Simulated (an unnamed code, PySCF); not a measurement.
# C5H6Cl2: results and run times by method

C5H6Cl2 (SMILES ClC1C(Cl)C12CC2) has 13 atoms, and is taken here as neutral and with spin multiplicity 1.

Neighbour distances: C–Cl 1.76 Å, C–C 1.48 to 1.51 Å, C–H 1.08 Å. Single points, computed with the unnamed code. Each run used 4 threads of an Arm Neoverse V1.

| Method | Basis | Energy (hartree) | Wall time | Notes |
| --- | --- | --- | --- | --- |
| r²SCAN-D4 | def2-SVP (136 functions) | −1113.86795 | 2.1 s | no search from other starts |
| HF | STO-3G (49 functions) | −1099.60231 | 0.20 s |  |

No cost ratio is given, since the runs differ in settings.

Neighbour distances: C–Cl 1.76 Å, C–C 1.48 to 1.51 Å, C–H 1.08 Å. TDDFT calculation with polarisability, run with PySCF 2.14.0 (with in-house routines). Settings: def2-SVPD (202 functions); density fitting; PBE0 (6 singlets and 2 triplets). Result: lowest singlet excitation 6.30 eV, HOMO–LUMO gap 7.72 eV.

The r²SCAN-D4/def2-SVP run was launched with `dft run input.yaml --threads 4 --pin off --max-ram 7830MiB --events-out events.jsonl --progress --plain --runs-dir runs`.

Times are wall-clock times, each measured once on a shared host, where other jobs can slow it. The unnamed code was a development build of December 2026, and later builds may differ in speed. Unless noted, its times include a search for a lower state from other starts. Results belong to these settings; their convergence is not shown here.
